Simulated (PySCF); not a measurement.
# Timings for C5H15AlOSe: CAM-B3LYP and B3LYP

C5H15AlOSe (SMILES CCC([Se]C)[O+](C)[AlH3-]) has 23 atoms, and is taken here as neutral and with spin multiplicity 1. A run at the B3LYP/def2-SVP level (209 basis functions) took 24 s in PySCF, on 1 thread of an Arm Neoverse V1. Every run below took under a minute.

Neighbour distances include: C–Se 1.95 to 2.01 Å, Al–O 1.91 Å, C–O 1.40 to 1.41 Å, C–C 1.52 Å. Single points, computed with PySCF 2.14.0 (with in-house routines). Settings: density fitting. Each run used 1 thread of an Arm Neoverse V1.

| Method | Basis | Energy (hartree) | HOMO–LUMO gap (eV) | Dipole (D) | Wall time |
| --- | --- | --- | --- | --- | --- |
| B3LYP | def2-SVP (209 functions) | −2918.22445 | 6.26 | 3.58 | 24 s |
| CAM-B3LYP | pcseg-1 (204 functions) | −2918.38309 | 9.06 | 3.50 | 31 s |

No ratio is drawn from the two times, since the runs differ in settings.

Times are wall-clock times, each measured once on a shared host, where other jobs can slow it. Results belong to these settings; their convergence is not shown here.
